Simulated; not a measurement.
# How long does r²SCAN take for Al2SiH4ClF?

Al2SiH4ClF has 9 atoms, and is taken here as neutral and with spin multiplicity 1. A run at the r²SCAN-D4/def2-SVP level (106 basis functions) took 3.3 s, on 1 thread of an Intel Xeon 6975P-C (Granite Rapids). Every run below took under ten seconds.

Neighbour distances include: Al–Cl 2.16 to 2.21 Å, Al–Si 2.51 to 2.53 Å, Al–F 1.66 Å, Si–H 1.49 Å. Single points, computed with an electronic-structure code. Hardware for each run: 1 thread of an Intel Xeon 6975P-C (Granite Rapids).

| Method | Basis | Energy (hartree) | HOMO–LUMO gap (eV) | Wall time | Notes |
| --- | --- | --- | --- | --- | --- |
| r²SCAN-D4 | def2-SVP (106 functions) | −1336.25019 | 1.25 | 3.3 s | no search from other starts |
| HF | STO-3G (45 functions) | −1318.65601 | – | 0.44 s |  |

No ratio is drawn from the two times, since the runs differ in settings.

The r²SCAN-D4/def2-SVP run was launched with `dft run input.yaml --threads 1 --pin off --max-ram 2610MiB --events-out events.jsonl --progress --plain --runs-dir runs`.

Times are wall-clock times, each measured once on a host shared with other jobs, which makes it rough. The program was a development build of December 2026, and later builds may differ in speed. Unless noted, its times include a search for a lower state from other starts. Results belong to these settings; their convergence is not shown here.
